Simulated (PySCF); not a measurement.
# BSi3H8Cl: results and run times by method

BSi3H8Cl (SMILES [SiH3][SiH2][SiH2]BCl) has 13 atoms, and is taken here as neutral and with spin multiplicity 1. A run at the MP2/def2-SVPD level (183 basis functions) took 3.6 min in PySCF, on 1 thread of an Intel Xeon at 2.7 GHz. Every run below took under five minutes.

Neighbour distances include: Si–Si 2.32 to 2.34 Å, B–Cl 1.70 Å, B–Si 1.96 Å, Si–H 1.46 to 1.47 Å. Single points with forces, computed with PySCF 2.14.0. Each one ran with 1 thread of an Intel Xeon at 2.7 GHz.

| Method | Basis | Energy (hartree) | Correlation energy (hartree) | HOMO–LUMO gap (eV) | Dipole (D) | Wall time | Notes |
| --- | --- | --- | --- | --- | --- | --- | --- |
| r²SCAN | 3-21G (77 functions) | −1351.13390 | – | 4.09 | 0.75 | 60 s |  |
| HF | def2-SVP (126 functions) | −1355.20719 | – | 11.82 | 0.45 | 32 s |  |
| B3LYP | def2-SVP (126 functions) | −1357.98328 | – | 5.22 | 0.22 | 83 s |  |
| PBE0 | def2-SVP (126 functions) | −1357.34332 | – | 5.57 | 0.19 | 94 s |  |
| MP2 | def2-SVPD (183 functions) | −1355.76997 | −0.54730 | – | – | 3.6 min | 21 frozen orbitals |

With matching settings and hardware, PBE0/def2-SVP took about 2.9 times as long as HF/def2-SVP. No ratio to HF/def2-SVP is drawn for MP2/def2-SVPD, since the runs differ in settings.

Another geometry was used too. Neighbour distances include: Si–Si 2.36 Å, B–Cl 1.75 Å, B–Si 2.01 Å, Si–H 1.49 to 1.50 Å. NMR calculations, computed with PySCF 2.14.0 (with in-house routines). Settings: pcSseg-1 (153 functions); density fitting. Each run used 1 thread of an Arm Neoverse V1.

| Method | Mean H shielding (ppm) | HOMO–LUMO gap (eV) | Wall time |
| --- | --- | --- | --- |
| PBE | 26.83 | 3.38 | 19 s |
| B3LYP | 27.21 | 5.04 | 15 s |

On like hardware and at like settings, B3LYP took about 0.78 times as long as PBE. A ratio under one can come from fewer iterations or a quieter host.

The MP2/def2-SVPD run was launched with `OMP_NUM_THREADS=1 python calc.py`.

Times are wall-clock times, each measured once on a shared host, where other jobs can slow it. Results belong to these settings; their convergence is not shown here.
